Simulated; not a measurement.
# Timings for TiAl2: PBE, PBE0 and more

TiAl2 has 3 atoms, and is taken here with a charge of +1 and with spin multiplicity 2. A run at the PBE0-D4/def2-TZVP level (119 basis functions) needed 75 s, on 4 threads of an Arm Neoverse V1. Every run below took under five minutes.

Neighbour distances: Ti–Al 2.50 Å, Al–Al 2.49 Å. Single points, run with an electronic-structure code. Settings: def2-TZVP (119 functions); unrestricted. Each one ran with 4 threads of an Arm Neoverse V1.
- PBE-D4 (no search from other starts; started from an earlier run): 7.0 s; energy −1333.49639 hartree
- r²SCAN-D4 (no search from other starts; started from an earlier run): 22 s; energy −1333.88387 hartree
- PBE0-D4: 75 s; energy −1333.54340 hartree

No ratio to PBE-D4 is drawn for r²SCAN-D4 or PBE0-D4, because of different settings or a start from an earlier run. ⟨S²⟩ of the unrestricted determinant reaches 1.86, against 0.75 for a pure spin state.

The PBE0-D4 run was launched with `dft run in.yaml --threads 4 --pin off --events-out ev --progress --plain --max-ram 3916MiB`.

Times are wall-clock times, each measured once on a shared host, where other jobs can slow it. The times of the program are those of a development build of December 2026. Unless noted, its times include a search for a lower state from other starts. Results belong to these settings; their convergence is not shown here.
